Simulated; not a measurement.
The cost of calculations on AlCl4

AlCl4 has 5 atoms, and is taken here with a charge of −1 and with spin multiplicity 3, which need not be its ground state. A run at the PBE0-D4/def2-TZVPD level (227 basis functions) finished in 1.8 min, on 4 threads of an Arm Neoverse N1.

Neighbour distances: Al–Cl 2.17 Å. Single points, run with an electronic-structure code. Settings: def2-TZVPD (227 functions); unrestricted; no search from other starts. Hardware for each run: 4 threads of an Arm Neoverse N1.

Method     Energy (hartree)  Wall time  Notes
PBE-D4     −2082.59743       21 s       started from an earlier run
r²SCAN-D4  −2083.32172       73 s       started from an earlier run
PBE0-D4    −2082.74046       1.8 min

No ratio to PBE-D4 is drawn for r²SCAN-D4 or PBE0-D4, because of different settings or a start from an earlier run. The highest filled level lies above zero in at least one run, where the extra charge is then held only by the finite basis.

The PBE0-D4 run was launched with:
    dft run in.yaml --threads 4 --pin off --events-out ev --progress --plain --max-ram 3916MiB

Each time is the wall time of a single run on a shared host, where other jobs can slow it. The program was a development build of December 2026, and later builds may differ in speed. The results hold for the settings shown, and need not be converged.
